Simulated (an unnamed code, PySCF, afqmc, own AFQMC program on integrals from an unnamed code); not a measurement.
# How long does CCSD(T) take for C2H6GeO2?

C2H6GeO2 (SMILES CC(=O)[O][GeH3]) has 11 atoms, and is taken here as neutral and with spin multiplicity 1. A run at the CCSD(T)/def2-TZVPP level (256 basis functions) took 5.0 min in the unnamed code, on 4 threads of an Arm Neoverse V1.

Neighbour distances include: Ge–O 1.83 Å, C–O 1.21 to 1.33 Å, C–C 1.50 Å, Ge–H 1.53 Å. Single points, computed with the unnamed code. Each one ran with 4 threads of an Arm Neoverse V1.

| Method | Basis | Energy (hartree) | Correlation energy (hartree) | HOMO–LUMO gap (eV) | Dipole (D) | Wall time | Notes |
| --- | --- | --- | --- | --- | --- | --- | --- |
| LDA | def2-TZVPP (256 functions) | −2302.42798 | – | 5.43 | – | 1.4 s |  |
| revPBE-D4 | def2-TZVPP (256 functions) | −2307.19471 | – | 5.50 | – | 2.3 s |  |
| B97M-V | def2-TZVPP (256 functions) | −2306.97659 | – | 6.35 | – | 11 s |  |
| r²SCAN-D4 | def2-TZVPP (256 functions) | −2307.27724 | – | 6.10 | 1.52 | 6.0 s | also forces |
| HSE06-D4 | def2-TZVPP (256 functions) | −2306.87865 | – | 7.42 | – | 3.9 s |  |
| PBE0-D4 | def2-TZVPP (256 functions) | −2306.89010 | – | 8.20 | – | 3.6 s |  |
| ωB97X-V | def2-TZVPP (256 functions) | −2307.14180 | – | 12.71 | – | 9.0 s |  |
| PBE-QIDH | def2-TZVPP (256 functions) | −2306.52526 | – | – | – | 7.0 s | 13 frozen orbitals |
| MP2 | def2-QZVPP (497 functions) | −2305.88670 | −1.37492 | – | – | 30 s | 13 frozen orbitals |
| RPA@PBE | def2-TZVPP (256 functions) | −2306.04483 | −1.66769 | – | – | 6.5 s | 13 frozen orbitals |
| CCSD(T) | def2-TZVPP (256 functions) | −2305.57923 | −1.12040 | – | – | 5.0 min | 13 frozen orbitals |

On like hardware and at like settings, PBE-QIDH/def2-TZVPP took about 5.0 times as long as LDA/def2-TZVPP, RPA@PBE/def2-TZVPP about 4.7 times and CCSD(T)/def2-TZVPP about 220 times. No ratio to LDA/def2-TZVPP is drawn for r²SCAN-D4/def2-TZVPP or MP2/def2-QZVPP, since the runs differ in settings.

Another geometry was used too. Neighbour distances include: Ge–O 1.84 Å, C–O 1.21 to 1.33 Å, C–C 1.50 Å, Ge–H 1.53 Å. Single points, run with the unnamed code. Hardware for each run: one NVIDIA H100 GPU and 1 thread of an AMD EPYC 7R13 (Zen 3).

| Method | Basis | Energy (hartree) | Correlation energy (hartree) | Wall time | Notes |
| --- | --- | --- | --- | --- | --- |
| PBE | def2-TZVP (208 functions) | −2306.82031 | – | 3.5 s | unrestricted |
| r²SCAN | def2-TZVP (208 functions) | −2307.27302 | – | 4.6 s | unrestricted |
| PBE0 | def2-TZVP (208 functions) | −2306.88167 | – | 6.0 s | unrestricted |
| B2PLYP | def2-TZVP (208 functions) | −2306.81544 | – | 8.5 s | 18 frozen orbitals; unrestricted |
| CCSD(T) | def2-TZVPP (256 functions) | −2305.44431 | −0.98599 | 4.1 s | 18 frozen orbitals |

No ratio to PBE/def2-TZVP is drawn for the higher levels, because of different settings or searches for a lower state.

The geometry is the same as just above. Single point, run with afqmc (an in-house AFQMC program). Settings: def2-SVP (118 functions); 30 correlated electrons; integrals made beforehand. AFQMC/CISD (phaseless, with the CISD trial state; statistical error 0.39 millihartree) result: energy −2304.72279 hartree.

Neighbour distances include: Ge–O 1.83 Å, C–O 1.21 to 1.33 Å, C–C 1.50 Å, Ge–H 1.53 Å. Single points, run with PySCF 2.14.0. Settings: 6-31G* (100 functions). Each one ran with 1 thread of an Arm Neoverse V1.

| Method | Energy (hartree) | Correlation energy (hartree) | HOMO–LUMO gap (eV) | Dipole (D) | Notes |
| --- | --- | --- | --- | --- | --- |
| PBE | −2306.42700 | – | 5.42 | 1.32 |  |
| r²SCAN | −2306.87160 | – | 6.09 | 1.40 |  |
| B3LYP | −2307.05507 | – | 7.42 | 1.38 |  |
| B2PLYP | −2306.40581 | – | – | – | 13 frozen orbitals |
| CCSD(T) | −2304.95495 | −0.89440 | – | – | 13 frozen orbitals |

The CCSD(T)/def2-TZVPP (CPU) run was launched with `dft run in.yaml --threads 4 --pin off --events-out ev --progress --plain --max-ram 10444MiB`.

Each time is the wall time of a single run on a host shared with other jobs, which makes it rough. Other jobs may have used the GPU too. The times of the unnamed code are those of a development build of December 2026. Unless noted, its times include a search for a lower state from other starts. The results hold for the settings shown, and need not be converged.
